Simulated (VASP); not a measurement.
# K2NaMoBr6: results and run times by method

The system is a crystal of composition K2NaMoBr6. A run at the r²SCAN level (10 atoms, 4×4×4 k mesh) needed 7.2 min in VASP, with 1 MPI rank on an Intel Xeon 6975P-C (Granite Rapids).

Cell: 10 atoms, space group Fm-3m, edges of 7.769 Å, angles of 60°, 33.16 Å³ per atom. Single points with forces and stress, computed with VASP 6.6.1. Settings: a 4×4×4 k mesh.
- PBEsol (plane waves to 500 eV with PAW (Br, K_sv, Mo_sv, Na_pv); spin-polarised; also populations and fields on a grid): 7.3 min with 1 MPI rank on an Intel Xeon Platinum 8375C (Ice Lake); gap 1.25 eV, pressure −1.5 GPa, largest force 0.258 eV/Å, net moment 3.00 μB
- r²SCAN (plane waves to 550 eV with PAW (Br, K_sv, Mo_sv, Na_pv); no spin polarisation): 7.2 min with 1 MPI rank on an Intel Xeon 6975P-C (Granite Rapids); no gap, pressure −1.4 GPa, largest force 0.198 eV/Å

No cost ratio is given, since the runs differ in hardware and settings. The time of r²SCAN includes a first step with PBE, which took 2.2 min.

Each step of the r²SCAN run was launched with `mpirun -np 1 vasp_std > vasp.out`.

Times are wall-clock times, each measured once on a host shared with other jobs, which makes it rough. Gaps are read on the k mesh, which can miss the band edges. The results hold for the settings shown, and need not be converged.
